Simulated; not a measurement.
# What PBE and r²SCAN cost for K3Ag

The system is a crystal of composition K3Ag. A run at the r²SCAN level (4 atoms, 12×12×4 k mesh) needed 78 s, on 1 thread of an AMD EPYC 9R45 (Zen 5). Every run below took under five minutes.

Cell: 4 atoms, space group P4/mmm, edges of 4.324, 4.324 and 11.337 Å, angles of 90°, 52.99 Å³ per atom. Single points with forces and stress, run with an electronic-structure code. Settings: no spin polarisation. Hardware for each run: 1 thread of an AMD EPYC 9R45 (Zen 5).
- LDA (plane waves to 420 eV with PAW; 12×12×4 mesh; also bands on a path, DOS, Bader charges, populations and fields on a grid): 38 s; no gap, pressure −1.1 GPa, largest force 0.176 eV/Å
- PBE (plane waves to 420 eV with PAW; 4×4×2 mesh): 1.6 s; no gap, pressure 0.0 GPa, largest force 0.055 eV/Å
- r²SCAN (plane waves to 500 eV with PAW; 12×12×4 mesh; also bands on a path, DOS, Bader charges, populations and fields on a grid): 78 s; no gap, pressure −0.1 GPa, largest force 0.063 eV/Å

No ratio to PBE is drawn for r²SCAN, since the runs differ in settings.

The r²SCAN run was launched with `dft run input.yaml --threads 1 --pin off --max-ram 3072MiB --backend cpu --events-out ev --progress --plain --runs-dir out`.

Times are wall-clock times, each measured once on a host shared with other jobs, which makes it rough. The times of the program are those of a development build of December 2026. Results belong to these settings; their convergence is not shown here.
